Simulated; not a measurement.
The cost of calculations on CH30Ge19

CH30Ge19 has 50 atoms, and is taken here as neutral and with spin multiplicity 3, which need not be its ground state. A run at the PBE0-D4/def2-TZVP level (1123 basis functions) took 59 s, on one NVIDIA H100 GPU and 11 threads of an AMD EPYC 7R13 (Zen 3).

Neighbour distances: Ge–Ge 2.43 to 2.44 Å, Ge–C 1.97 Å, Ge–H 1.54 to 1.55 Å, C–H 1.10 Å. Single points, computed with an electronic-structure code. Settings: def2-TZVP (1123 functions); unrestricted; no search from other starts; density fitting. Each one ran with one NVIDIA H100 GPU and 11 threads of an AMD EPYC 7R13 (Zen 3).

Method   Energy (hartree)  Wall time  Notes
PBE-D4   −39513.54061      28 s       started from an earlier run
PBE0-D4  −39514.58977      59 s

No ratio is drawn from the two times, since the runs differ in settings.

The PBE0-D4 run was launched with:
    dft run in.yaml --threads 11 --pin off --events-out ev --progress --plain --max-ram 174080MiB --backend cuda --devices 0, --max-vram 75GiB

Times are wall-clock times, each measured once on a shared host, where other jobs can slow it. The times of the program are those of a development build of December 2026. Results belong to these settings; their convergence is not shown here.
